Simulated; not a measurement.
# CHOSi: results and run times by method

CHOSi has 4 atoms, and is taken here with a charge of +1 and with spin multiplicity 3, which need not be its ground state. A run at the CCSD(T)/def2-QZVPP level (214 basis functions) finished in 87 s, on 4 threads of an Arm Neoverse V1. Every run below took under five minutes.

Neighbour distances: Si–C 1.96 Å, C–O 1.19 Å, C–H 1.11 Å. Single points, computed with an electronic-structure code. Settings: unrestricted.

| Method | Basis | Energy (hartree) | Correlation energy (hartree) | Wall time | Hardware | Notes |
| --- | --- | --- | --- | --- | --- | --- |
| PBE | cc-pVDZ (51 functions) | −402.73613 | – | 2.7 s | 1 thread, Arm Neoverse V1 |  |
| r²SCAN | cc-pVDZ (51 functions) | −402.91438 | – | 7.5 s | 1 thread, Arm Neoverse V1 | also forces |
| HF | cc-pVDZ (51 functions) | −401.86589 | – | 1.8 s | 1 thread, Arm Neoverse V1 |  |
| B3LYP | cc-pVDZ (51 functions) | −403.02029 | – | 2.0 s | 1 thread, Arm Neoverse V1 |  |
| CAM-B3LYP | cc-pVDZ (51 functions) | −402.95214 | – | 2.5 s | 1 thread, Arm Neoverse V1 |  |
| ωB97X-V | cc-pVDZ (51 functions) | −402.90485 | – | 8.0 s | 1 thread, Arm Neoverse V1 |  |
| B2PLYP | cc-pVDZ (51 functions) | −402.77577 | – | 3.9 s | 1 thread, Arm Neoverse V1 | 7 frozen orbitals |
| MP2 | cc-pVDZ (51 functions) | −402.19653 | −0.33064 | 2.4 s | 1 thread, Arm Neoverse V1 | 7 frozen orbitals; also forces |
| RPA@PBE | cc-pVDZ (51 functions) | −402.41551 | −0.59039 | 4.8 s | 1 thread, Arm Neoverse V1 | 7 frozen orbitals |
| CCSD(T) | 6-31G (33 functions) | −402.02561 | −0.26096 | 3.7 s | 1 thread, Arm Neoverse V1 | 7 frozen orbitals |
| CCSD(T) | def2-TZVPP (118 functions) | −402.37845 | −0.46959 | 20 s | 1 × NVIDIA H100 + 2 threads, AMD EPYC 7R13 (Zen 3) | 7 frozen orbitals |
| CCSD(T) | def2-QZVPP (214 functions) | −402.41978 | −0.49766 | 87 s | 4 threads, Arm Neoverse V1 | 7 frozen orbitals |
| CCSDT(Q) | cc-pVDZ (51 functions) | −402.25831 | −0.39242 | 83 s | 1 thread, Arm Neoverse V1 | 7 frozen orbitals |

No ratio to PBE/cc-pVDZ is drawn for the higher levels, because of different hardware or settings or searches for a lower state. The T1 diagnostic reaches 0.056, so coupled cluster is less dependable here than usual.

The CCSD(T)/def2-QZVPP run was launched with `dft run in.yaml --threads 4 --pin off --events-out ev --progress --plain --max-ram 9574MiB`.

Each time is the wall time of a single run on a shared host, where other jobs can slow it. Other jobs may have used the GPU too. The program was a development build of December 2026, and later builds may differ in speed. Unless noted, its times include a search for a lower state from other starts. Results belong to these settings; their convergence is not shown here.
